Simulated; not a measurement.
# RbHg5Cl11 at 5 levels of theory: results, times and hardware

The system is a crystal of composition RbHg5Cl11. A run at the HSE06 level (17 atoms, 2×2×4 k mesh) needed 62 s, on one NVIDIA H100 GPU and 4 threads of an AMD EPYC 7R13 (Zen 3).

Cell: 17 atoms, space group C2/m, edges of 9.043, 9.043 and 6.496 Å, angles of 107.7°, 107.7° and 100.5°, 27.02 Å³ per atom. Single points with forces, stress and bands on a path, computed with an electronic-structure code. Settings: no spin polarisation. Hardware for each run: one NVIDIA H100 GPU and 4 threads of an AMD EPYC 7R13 (Zen 3).
- PBE (plane waves to 420 eV with PAW; 4×4×4 mesh; also fields on a grid): 5.7 s; gap 2.61 eV, pressure 2.4 GPa, largest force 0.114 eV/Å
- r²SCAN (plane waves to 500 eV with PAW; 4×4×4 mesh; also fields on a grid): 6.3 s; gap 3.06 eV, pressure 0.9 GPa, largest force 0.020 eV/Å
- HSE06 (plane waves to 420 eV with PAW; 2×2×4 mesh): 62 s; gap 3.89 eV, pressure 1.3 GPa, largest force 0.169 eV/Å
- PBE0 (plane waves to 420 eV with PAW; 2×2×4 mesh): 2.0 min; gap 4.62 eV, pressure 1.2 GPa, largest force 0.173 eV/Å

No ratio to PBE is drawn for r²SCAN, HSE06 or PBE0, since the runs differ in settings.

Starting cell: 17 atoms, space group C2/m, edges of 9.238, 9.238 and 6.545 Å, angles of 107.9°, 107.9° and 100.4°, 28.34 Å³ per atom. Relaxation of cell and atoms, run with an electronic-structure code. Settings: plane waves to 500 eV with PAW; a 4×4×4 k mesh; no spin polarisation. r²SCAN+rVV10 took 31 s on one NVIDIA H100 GPU and 4 threads of an AMD EPYC 7R13 (Zen 3). Result: relaxed volume 27.02 Å³/atom, gap 3.02 eV.

Times are wall-clock times, each measured once on a shared host, where other jobs can slow it. Other jobs may have used the GPU too. The program was a development build of December 2026, and later builds may differ in speed. Gaps are read on the k mesh, which can miss the band edges. The results hold for the settings shown, and need not be converged.
